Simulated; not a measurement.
# Timings for C6H7NO: r²SCAN, CCSD(T) and more

C6H7NO (SMILES C=Cc1[nH]ccc1O) has 15 atoms, and is taken here as neutral and with spin multiplicity 1. A run at the CCSD(T)/def2-SVP level (147 basis functions) took 1.8 min, on 2 threads of an Intel Xeon at 2.5 GHz (Skylake/Cascade Lake). Every run below took under five minutes.

Neighbour distances include: C–O 1.35 Å, C–N 1.36 to 1.39 Å, C–C 1.35 to 1.44 Å, O–H 0.97 Å. Single points, computed with an electronic-structure code. Hardware for each run: 2 threads of an Intel Xeon at 2.5 GHz (Skylake/Cascade Lake).
- MP2 (def2-TZVPP, 346 functions; 8 frozen orbitals): 51 s; energy −362.08643 hartree, correlation energy −1.39886 hartree
- CCSD(T) (def2-SVP, 147 functions; 8 frozen orbitals): 1.8 min; energy −361.51228 hartree, correlation energy −1.23138 hartree

No ratio is drawn from the two times, since the runs differ in settings.

Another geometry was used too. Neighbour distances include: C–O 1.36 Å, C–N 1.35 to 1.38 Å, C–C 1.33 to 1.44 Å, O–H 0.96 Å. Single point, run with an electronic-structure code. Settings: def2-SVP (147 functions); no search from other starts. r²SCAN-D4 took 6.3 s on 2 threads of an Intel Xeon at 2.5 GHz (Skylake/Cascade Lake). Result: energy −362.32296 hartree, HOMO–LUMO gap 3.63 eV.

The CCSD(T)/def2-SVP run was launched with `dft run input.yaml --threads 2 --pin off --max-ram 5220MiB --events-out events.jsonl --progress --plain --runs-dir runs`.

Times are wall-clock times, each measured once on a shared host, where other jobs can slow it. The program was a development build of December 2026, and later builds may differ in speed. Unless noted, its times include a search for a lower state from other starts. The results hold for the settings shown, and need not be converged.
